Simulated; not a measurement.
# Timings for Cu2Al3: PBE and r²SCAN

The system is a crystal of composition Cu2Al3. A run at the r²SCAN level (5 atoms, 12×12×4 k mesh) finished in 26 s, on 1 thread of an AMD EPYC 7R43 (Zen 3). Every run below took under five minutes.

Cell: 5 atoms, space group P4/mmm, edges of 2.820, 2.820 and 9.303 Å, angles of 90°, 14.79 Å³ per atom. Single points with forces and stress, computed with an electronic-structure code. Settings: a 12×12×4 k mesh; no spin polarisation. Each one ran with 1 thread of an AMD EPYC 7R43 (Zen 3).

| Method | Basis | Gap (eV) | Pressure (GPa) | Largest force (eV/Å) | Wall time | Notes |
| --- | --- | --- | --- | --- | --- | --- |
| PBE | PAW, 420 eV | none | 0.0 | 0.001 | 69 s | also bands on a path, DOS, Bader charges, populations and fields on a grid |
| r²SCAN | PAW, 500 eV | none | −3.3 | 0.175 | 26 s |  |

No ratio is drawn from the two times, since the runs differ in settings.

The r²SCAN run was launched with `dft run input.yaml --threads 1 --pin off --max-ram 2560MiB --backend cpu --events-out ev --progress --plain --runs-dir out`.

Times are wall-clock times, each measured once on a shared host, where other jobs can slow it. The program was a development build of December 2026, and later builds may differ in speed. The results hold for the settings shown, and need not be converged.
